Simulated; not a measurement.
# Timings for In7As7: PBE and PBE0

In7As7 has 14 atoms, and is taken here as neutral and with spin multiplicity 3, which need not be its ground state. A run at the PBE0-D4/def2-TZVP level (686 basis functions) finished in 44 s, on one NVIDIA H100 GPU and 2 threads of an AMD EPYC 7R13 (Zen 3).

Neighbour distances: In–In 3.17 to 3.47 Å, In–As 2.57 to 3.03 Å, As–As 2.47 to 2.51 Å. Single points, run with an electronic-structure code. Settings: def2-TZVP (686 functions); unrestricted; no search from other starts; density fitting; core potential. Each one ran with one NVIDIA H100 GPU and 2 threads of an AMD EPYC 7R13 (Zen 3).
- PBE-D4 (started from an earlier run): 20 s; energy −16980.40009 hartree
- PBE0-D4: 44 s; energy −16980.79210 hartree

No cost ratio is given, since the runs differ in settings.

The PBE0-D4 run was launched with `dft run in.yaml --threads 2 --pin off --events-out ev --progress --plain --max-ram 32768MiB --backend cuda --devices 0, --max-vram 18GiB`.

Times are wall-clock times, each measured once on a shared host, where other jobs can slow it. Other jobs may have used the GPU too. The program was a development build of December 2026, and later builds may differ in speed. Results belong to these settings; their convergence is not shown here.
